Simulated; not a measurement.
# Timings for CH6F2O2Si2: BLYP and PBE0

CH6F2O2Si2 has 13 atoms, and is taken here as neutral and with spin multiplicity 1. A geometry optimisation at the PBE0/6-31G level (83 basis functions) finished in 2.3 min, on 1 thread of an Arm Neoverse V2. Every run below took under five minutes.

Neighbour distances at the start include: Si–F 1.59 Å, Si–O 1.68 Å, C–O 1.42 Å, Si–H 1.46 Å. Geometry optimisation, run with an electronic-structure code. Settings: 6-31G (83 functions). PBE0 took 2.3 min on 1 thread of an Arm Neoverse V2. Result: energy −970.17116 hartree, dipole 4.82 D.

Neighbour distances at the start include: Si–F 1.59 Å, Si–O 1.68 Å, C–O 1.42 Å, Si–H 1.46 Å. Geometry optimisation, computed with an electronic-structure code. Settings: STO-3G (49 functions). BLYP-D4 took 53 s on 1 thread of an Arm Neoverse V2. Result: energy −958.57039 hartree, dipole 1.12 D.

The PBE0/6-31G run was launched with `dft run input.yaml --threads 1 --pin off --max-ram 2048MiB --backend cpu --events-out ev --progress --plain --runs-dir out`.

Times are wall-clock times, each measured once on a host shared with other jobs, which makes it rough. The program was a development build of December 2026, and later builds may differ in speed. Unless noted, its times include a search for a lower state from other starts. Results belong to these settings; their convergence is not shown here.
